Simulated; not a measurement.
# Timings for LiGeSi2H4F: HF and r²SCAN

LiGeSi2H4F has 9 atoms, and is taken here as neutral and with spin multiplicity 1. A run at the r²SCAN-D4/def2-SVP level (111 basis functions) finished in 7.5 s, on 2 threads of an AMD EPYC (Zen 3). Every run below took under ten seconds.

Neighbour distances include: Ge–Si 2.25 to 2.35 Å, Li–Ge 2.61 Å, Si–F 1.79 Å, Li–Si 2.82 Å. Single points, run with an electronic-structure code. Each run used 2 threads of an AMD EPYC (Zen 3).
- r²SCAN-D4 (def2-SVP, 111 functions; no search from other starts): 7.5 s; energy −2765.19217 hartree
- HF (STO-3G, 50 functions): 1.7 s; energy −2730.71251 hartree

No ratio is drawn from the two times, since the runs differ in settings.

The r²SCAN-D4/def2-SVP run was launched with `dft run input.yaml --threads 2 --pin off --max-ram 4350MiB --events-out events.jsonl --progress --plain --runs-dir runs`.

Times are wall-clock times, each measured once on a host shared with other jobs, which makes it rough. The times of the program are those of a development build of December 2026. Unless noted, its times include a search for a lower state from other starts. The results hold for the settings shown, and need not be converged.
